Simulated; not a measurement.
# TiH4: results and run times by method

TiH4 has 5 atoms, and is taken here as neutral and with spin multiplicity 3, which need not be its ground state. A run at the RPA@PBE/def2-TZVPP level (120 basis functions) needed 38 s, on one NVIDIA H100 GPU and 2 threads of an AMD EPYC 7R13 (Zen 3). Every run below took under a minute.

Neighbour distances: Ti–H 1.98 Å. Single points, run with an electronic-structure code. Settings: def2-TZVPP (120 functions); unrestricted.

| Method | Energy (hartree) | Correlation energy (hartree) | Wall time | Hardware | Notes |
| --- | --- | --- | --- | --- | --- |
| PBE | −851.45148 | – | 7.5 s | 1 × NVIDIA H100 + 2 threads, AMD EPYC 7R13 (Zen 3) |  |
| r²SCAN | −851.65043 | – | 17 s | 1 × NVIDIA H100 + 2 threads, AMD EPYC 7R13 (Zen 3) |  |
| HF | −850.59875 | – | 54 s | 1 thread, AMD EPYC 7R13 (Zen 3) |  |
| B3LYP | −851.71130 | – | 20 s | 1 × NVIDIA H100 + 2 threads, AMD EPYC 7R13 (Zen 3) |  |
| PBE0 | −851.47186 | – | 18 s | 1 × NVIDIA H100 + 2 threads, AMD EPYC 7R13 (Zen 3) |  |
| ωB97M-V | −851.59596 | – | 32 s | 1 × NVIDIA H100 + 2 threads, AMD EPYC 7R13 (Zen 3) |  |
| B2PLYP | −851.41121 | – | 44 s | 1 × NVIDIA H100 + 2 threads, AMD EPYC 7R13 (Zen 3) | 9 frozen orbitals |
| RPA@PBE | −850.88318 | −0.34862 | 38 s | 1 × NVIDIA H100 + 2 threads, AMD EPYC 7R13 (Zen 3) | 9 frozen orbitals |

No ratio to PBE is drawn for the higher levels, because of searches for a lower state. ⟨S²⟩ of the unrestricted determinant reaches 3.00, against 2.00 for a pure spin state.

The RPA@PBE run was launched with `dft run in.yaml --threads 2 --pin off --events-out ev --progress --plain --max-ram 24576MiB --backend cuda --devices 0, --max-vram 18GiB`.

Times are wall-clock times, each measured once on a host shared with other jobs, which makes it rough. Other jobs may have used the GPU too. The times of the program are those of a development build of December 2026. Unless noted, its times include a search for a lower state from other starts. The results hold for the settings shown, and need not be converged.
